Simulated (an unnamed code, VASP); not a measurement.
# How long does HSE06 take for NaLaO2?

The system is a crystal of composition NaLaO2. A run at the HSE06 level (4 atoms, 6×6×6 k mesh) finished in 3.8 min in the unnamed code, on 2 threads of an Arm Neoverse V1.

Cell: 4 atoms, space group R-3m, edges of 5.924 Å, angles of 36.1°, 16.10 Å³ per atom. Single points with forces and stress, computed with the unnamed code. Settings: a 6×6×6 k mesh; no spin polarisation.

| Method | Basis | Gap (eV) | Pressure (GPa) | Largest force (eV/Å) | Wall time | Hardware | Notes |
| --- | --- | --- | --- | --- | --- | --- | --- |
| PBE | PAW, 420 eV | 4.03 | 1.4 | 0.032 | 1.8 s | 4 threads, Arm Neoverse N1 | also fields on a grid |
| r²SCAN | PAW, 500 eV | 4.67 | 0.0 | 0.003 | 4.3 s | 2 threads, Arm Neoverse V1 |  |
| HF | PAW, 420 eV | 13.35 | 4.4 | 0.190 | 3.9 min | 2 threads, Arm Neoverse V1 | also bands on a path |
| HSE06 | PAW, 420 eV | 5.46 | −0.7 | 0.159 | 3.8 min | 2 threads, Arm Neoverse V1 | also bands on a path and fields on a grid |
| PBE0 | PAW, 420 eV | 6.19 | −0.6 | 0.152 | 3.7 min | 2 threads, Arm Neoverse V1 | also bands on a path and fields on a grid |

No ratio to PBE is drawn for r²SCAN, HSE06 or PBE0, since the runs differ in hardware and settings. From PBE to HSE06 the gap goes from 4.03 to 5.46 eV.

The cell is the same as above. Single points with forces and stress, run with VASP 6.6.1. Settings: plane waves to 520 eV with PAW (La, Na_pv, O); a 4×4×4 k mesh; no spin polarisation.

| Method | Gap (eV) | Pressure (GPa) | Largest force (eV/Å) |
| --- | --- | --- | --- |
| PBE | 4.04 | 1.3 | 0.049 |
| r²SCAN | 4.70 | −0.5 | 0.018 |
| HSE06 | 5.47 | −0.8 | 0.178 |

From PBE to HSE06 the gap goes from 4.04 to 5.47 eV.

The starting cell is the same as above. Relaxation of cell and atoms, computed with the unnamed code. Settings: plane waves to 420 eV with PAW; a 6×6×6 k mesh; no spin polarisation. HSE06 took 6.5 min on 2 threads of an Arm Neoverse V2. Result: relaxed volume 16.14 Å³/atom, gap 5.42 eV.

Starting cell: 4 atoms, space group R-3m, edges of 6.017 Å, angles of 35.6°, 16.52 Å³ per atom. Relaxations of cell and atoms, run with the unnamed code. Further output: fields on a grid. Settings: an 8×8×8 k mesh; no spin polarisation. Hardware for each run: 2 threads of an Arm Neoverse V2.

| Method | Basis | Relaxed volume (Å³/atom) | Gap (eV) | Wall time |
| --- | --- | --- | --- | --- |
| LDA | PAW, 420 eV | 15.25 | 4.04 | 19 s |
| r²SCAN | PAW, 500 eV | 16.10 | 4.67 | 25 s |

No ratio is drawn from the two times, since the runs differ in settings.

The HSE06 (unnamed code, single point) run was launched with `dft run input.yaml --threads 2 --pin off --max-ram 2211MiB --backend cpu --events-out ev --progress --plain --runs-dir out`.

Times are wall-clock times, each measured once on a host shared with other jobs, which makes it rough. The times of the unnamed code are those of a development build of December 2026. Gaps are read on the k mesh, which can miss the band edges. The results hold for the settings shown, and need not be converged.
